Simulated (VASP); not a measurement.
# CmSiO4: results and run times by method

The system is a crystal of composition CmSiO4. A run at the r²SCAN level (12 atoms, 6×6×6 k mesh) took 86 min in VASP, with 1 MPI rank on an AMD EPYC (Zen 5).

Cell: 12 atoms, space group I4_1/amd, edges of 5.892 Å, angles of 106.6°, 106.6° and 115.4°, 13.01 Å³ per atom. Single points with forces and stress, run with VASP 6.6.1. Settings: a 6×6×6 k mesh.

| Method | Basis | Gap (eV) | Pressure (GPa) | Largest force (eV/Å) | Net moment (μB) | Wall time | Hardware | Notes |
| --- | --- | --- | --- | --- | --- | --- | --- | --- |
| PBE | PAW (Cm, O, Si), 600 eV | none | −6.0 | 0.685 | – | 7.4 min | 1 MPI rank, AMD EPYC 7R13 (Zen 3) | no spin polarisation |
| r²SCAN | PAW (Cm, O, Si), 800 eV | none | −4.1 | 0.359 | 12.00 | 86 min | 1 MPI rank, AMD EPYC (Zen 5) | spin-polarised; also populations |

No cost ratio is given, since the runs differ in hardware and settings. The time of r²SCAN includes a first step with PBE, which took 23 min.

Each step of the r²SCAN run was launched with `mpirun -np 1 vasp_std > vasp.out`.

Each time is the wall time of a single run on a host shared with other jobs, which makes it rough. Some runs may not have reached the lowest state. The results hold for the settings shown, and need not be converged.
